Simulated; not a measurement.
PdSe2: results and run times by method

PdSe2 has 3 atoms, and is taken here with a charge of +1 and with spin multiplicity 2. A run at the RPA@HF/ANO-RCC-VTZP level (154 basis functions) finished in 26 s, on 4 threads of an Arm Neoverse V1.

Neighbour distances: Pd–Se 2.40 Å, Se–Se 2.30 Å. Single points, computed with an electronic-structure code. Settings: unrestricted; no search from other starts. Hardware for each run: 4 threads of an Arm Neoverse V1.

Method     Basis                         Energy (hartree)  Correlation energy (hartree)  Wall time  Notes
PBE-D4     def2-TZVP (136 functions)     −4930.10133       –                             3.1 s      core potential; started from an earlier run
r²SCAN-D4  def2-TZVP (136 functions)     −4930.80636       –                             7.0 s      core potential; started from an earlier run
PBE0-D4    def2-TZVP (136 functions)     −4930.20455       –                             5.5 s      core potential; started from an earlier run
RPA@HF     ANO-RCC-VTZP (154 functions)  −9899.76887       −1.08812                      26 s       32 frozen orbitals

No ratio to PBE-D4/def2-TZVP is drawn for r²SCAN-D4/def2-TZVP, PBE0-D4/def2-TZVP or RPA@HF/ANO-RCC-VTZP, because of different settings or a start from an earlier run. ⟨S²⟩ of the unrestricted determinant reaches 1.42, against 0.75 for a pure spin state.

The RPA@HF/ANO-RCC-VTZP run was launched with:
    dft run in.yaml --threads 4 --pin off --events-out ev --progress --plain --max-ram 3916MiB

Each time is the wall time of a single run on a shared host, where other jobs can slow it. The program was a development build of December 2026, and later builds may differ in speed. The results hold for the settings shown, and need not be converged.
